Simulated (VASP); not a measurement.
# CsCaMo3: results and run times by method

The system is a crystal of composition CsCaMo3. A run at the HSE06 level (5 atoms, 2×2×2 k mesh) finished in 12 min in VASP, with 1 MPI rank on an AMD EPYC 7R43 (Zen 3).

Cell: 5 atoms, space group Pm-3m, edges of 5.033 Å, angles of 90°, 25.49 Å³ per atom. Single points, run with VASP 6.6.1. Settings: no spin polarisation.

| Method | Basis | k mesh | Gap (eV) | Pressure (GPa) | Wall time | Hardware | Notes |
| --- | --- | --- | --- | --- | --- | --- | --- |
| PBE | PAW (Ca_sv, Cs_sv, Mo_sv), 500 eV | 4×4×4 | none | 1.1 | 47 s | 1 MPI rank, Intel Xeon | also fields on a grid |
| HSE06 | PAW (Ca_sv, Cs_sv, Mo_sv), 400 eV | 2×2×2 | none | −2.4 | 12 min | 1 MPI rank, AMD EPYC 7R43 (Zen 3) |  |

No ratio is drawn from the two times, since the runs differ in hardware and settings. The time of HSE06 includes a first step with PBE, which took 15 s.

Each step of the HSE06 run was launched with `mpirun -np 1 vasp_std > vasp.out`.

Times are wall-clock times, each measured once on a shared host, where other jobs can slow it. The 2×2×2 mesh is coarse, and a denser one would cost more. The results hold for the settings shown, and need not be converged.
